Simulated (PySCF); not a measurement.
What CAM-B3LYP and PBE0 cost for C6H9O3P

C6H9O3P (SMILES CP(=O)(CO)c1ccoc1) has 19 atoms, and is taken here as neutral and with spin multiplicity 1. An NMR calculation at the PBE0/pcSseg-1 level (222 basis functions) needed 45 s in PySCF, on 1 thread of an Arm Neoverse V1.

Neighbour distances include: P–O 1.51 Å, C–P 1.79 to 1.84 Å, C–O 1.34 to 1.40 Å, C–C 1.36 to 1.44 Å. NMR calculations, run with PySCF 2.14.0 (with in-house routines). Settings: pcSseg-1 (222 functions); density fitting. Hardware for each run: 1 thread of an Arm Neoverse V1.

Method     Mean C shielding (ppm)  Mean H shielding (ppm)  HOMO–LUMO gap (eV)  Wall time  Notes
CAM-B3LYP  76.4                    27.35                   9.31                62 s
PBE0       81.0                    27.08                   6.87                45 s       continuum solvent, tetrahydrofuran

No ratio is drawn from the two times, since the runs differ in settings.

Each time is the wall time of a single run on a shared host, where other jobs can slow it. Results belong to these settings; their convergence is not shown here.
